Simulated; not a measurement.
# What r²SCAN and CCSD(T) cost for C5H12AlB

C5H12AlB (SMILES BC1CC[CH2][AlH][CH2]1) has 19 atoms, and is taken here as neutral and with spin multiplicity 1. A run at the CCSD(T)/def2-SVP level (162 basis functions) took 44 s, on 4 threads of an Arm Neoverse V1.

Neighbour distances include: Al–C 1.96 to 1.98 Å, C–C 1.53 to 1.59 Å, B–C 1.55 Å, Al–H 1.60 Å. Single points, run with an electronic-structure code. Each run used 4 threads of an Arm Neoverse V1.

| Method | Basis | Energy (hartree) | Correlation energy (hartree) | Wall time | Notes |
| --- | --- | --- | --- | --- | --- |
| MP2 | def2-TZVPP (396 functions) | −464.02521 | −1.05369 | 13 s | 11 frozen orbitals |
| CCSD(T) | def2-SVP (162 functions) | −463.63257 | −0.97917 | 44 s | 11 frozen orbitals |

No cost ratio is given, since the runs differ in settings.

Another geometry was used too. Neighbour distances include: Al–C 1.99 to 2.00 Å, C–C 1.53 to 1.57 Å, B–C 1.55 Å, Al–H 1.54 Å. Single point, run with an electronic-structure code. Settings: def2-SVP (162 functions); no search from other starts. r²SCAN-D4 took 3.0 s on 4 threads of an Arm Neoverse V1. Result: energy −464.59024 hartree.

The CCSD(T)/def2-SVP run was launched with `dft run input.yaml --threads 4 --pin off --max-ram 7830MiB --events-out events.jsonl --progress --plain --runs-dir runs`.

Times are wall-clock times, each measured once on a host shared with other jobs, which makes it rough. The program was a development build of December 2026, and later builds may differ in speed. Unless noted, its times include a search for a lower state from other starts. The results hold for the settings shown, and need not be converged.
